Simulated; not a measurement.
# The cost of calculations on C2H7AlB

C2H7AlB has 11 atoms, and is taken here as neutral and with spin multiplicity 2. A run at the r²SCAN-D4/def2-SVP level (95 basis functions) finished in 4.2 s, on 2 threads of an Intel Xeon Platinum 8488C (Sapphire Rapids). Every run below took under ten seconds.

Neighbour distances include: Al–B 2.02 Å, C–C 1.33 Å, Al–H 1.58 Å, C–H 1.08 Å. No bond of normal length joins C2H4 and AlBH3, which come within 2.64 Å. Single points, run with an electronic-structure code. Settings: unrestricted. Hardware for each run: 2 threads of an Intel Xeon Platinum 8488C (Sapphire Rapids).

| Method | Basis | Energy (hartree) | Wall time | Notes |
| --- | --- | --- | --- | --- |
| r²SCAN-D4 | def2-SVP (95 functions) | −347.28809 | 4.2 s | no search from other starts |
| HF | STO-3G (31 functions) | −342.06770 | 0.87 s |  |

No cost ratio is given, since the runs differ in settings. ⟨S²⟩ of the unrestricted determinant reaches 0.93, against 0.75 for a pure spin state.

The r²SCAN-D4/def2-SVP run was launched with `dft run input.yaml --threads 2 --pin off --max-ram 4350MiB --events-out events.jsonl --progress --plain --runs-dir runs`.

Each time is the wall time of a single run on a shared host, where other jobs can slow it. The times of the program are those of a development build of December 2026. Unless noted, its times include a search for a lower state from other starts. The results hold for the settings shown, and need not be converged.
